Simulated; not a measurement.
# ZnSiNH5O: results and run times by method

ZnSiNH5O (SMILES O[SiH2][NH][ZnH]) has 9 atoms, and is taken here as neutral and with spin multiplicity 1. A run at the CCSD(T)/def2-TZVPP level (238 basis functions) finished in 2.2 min, on 4 threads of an Arm Neoverse V1.

Neighbour distances include: Zn–N 1.85 Å, Si–O 1.67 Å, Si–N 1.69 Å, Zn–H 1.52 Å. Single points, run with an electronic-structure code. Hardware for each run: 4 threads of an Arm Neoverse V1.

| Method | Basis | Energy (hartree) | Correlation energy (hartree) | HOMO–LUMO gap (eV) | Dipole (D) | Wall time | Notes |
| --- | --- | --- | --- | --- | --- | --- | --- |
| PBE-D4 | def2-TZVPP (238 functions) | −2201.45305 | – | 4.78 | 0.68 | 2.5 s | also forces |
| r²SCAN-D4 | def2-TZVPP (238 functions) | −2201.91455 | – | 5.49 | 0.69 | 5.5 s | also forces |
| PBE0-D4 | def2-TZVPP (238 functions) | −2201.50456 | – | 6.86 | – | 3.2 s |  |
| ωB97M-V | def2-TZVPP (238 functions) | −2201.85370 | – | 10.54 | 0.71 | 12 s | also forces |
| ωB97X-V | def2-TZVPP (238 functions) | −2201.76214 | – | 11.03 | – | 8.5 s |  |
| B2PLYP | def2-TZVPP (238 functions) | −2201.52828 | – | – | – | 6.0 s | 16 frozen orbitals |
| MP2 | def2-QZVPP (434 functions) | −2200.34243 | −1.17492 | – | – | 18 s | 16 frozen orbitals |
| CCSD(T) | def2-TZVPP (238 functions) | −2200.21798 | −1.10836 | – | – | 2.2 min | 16 frozen orbitals |

With matching settings and hardware, r²SCAN-D4/def2-TZVPP took about 2.2 times as long as PBE-D4/def2-TZVPP, and ωB97M-V/def2-TZVPP about 4.9 times. No ratio to PBE-D4/def2-TZVPP is drawn for the other higher levels, since the runs differ in settings.

The CCSD(T)/def2-TZVPP run was launched with `dft run in.yaml --threads 4 --pin off --events-out ev --progress --plain --max-ram 10444MiB`.

Each time is the wall time of a single run on a host shared with other jobs, which makes it rough. The program was a development build of December 2026, and later builds may differ in speed. Unless noted, its times include a search for a lower state from other starts. The results hold for the settings shown, and need not be converged.
